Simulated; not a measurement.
# CBrCl2F: results and run times by method

CBrCl2F has 5 atoms, and is taken here as neutral and with spin multiplicity 1. A run at the r²SCAN-D4/def2-SVP level (96 basis functions) took 7.5 s, on 1 thread of an AMD EPYC (Zen 3). Every run below took under ten seconds.

Neighbour distances: Br–F 2.07 Å, C–Br 1.78 Å, Cl–Cl 2.31 Å, C–Cl 1.58 Å. Single points, computed with an electronic-structure code. Hardware for each run: 1 thread of an AMD EPYC (Zen 3).
- r²SCAN-D4 (def2-SVP, 96 functions; no search from other starts): 7.5 s; energy −3631.42402 hartree
- HF (STO-3G, 46 functions): 5.4 s; energy −3588.73955 hartree

No ratio is drawn from the two times, since the runs differ in settings. A busy host probably lengthened the run of HF/STO-3G.

The r²SCAN-D4/def2-SVP run was launched with `dft run input.yaml --threads 1 --pin off --max-ram 2610MiB --events-out events.jsonl --progress --plain --runs-dir runs`.

Times are wall-clock times, each measured once on a shared host, where other jobs can slow it. The times of the program are those of a development build of December 2026. Unless noted, its times include a search for a lower state from other starts. Results belong to these settings; their convergence is not shown here.
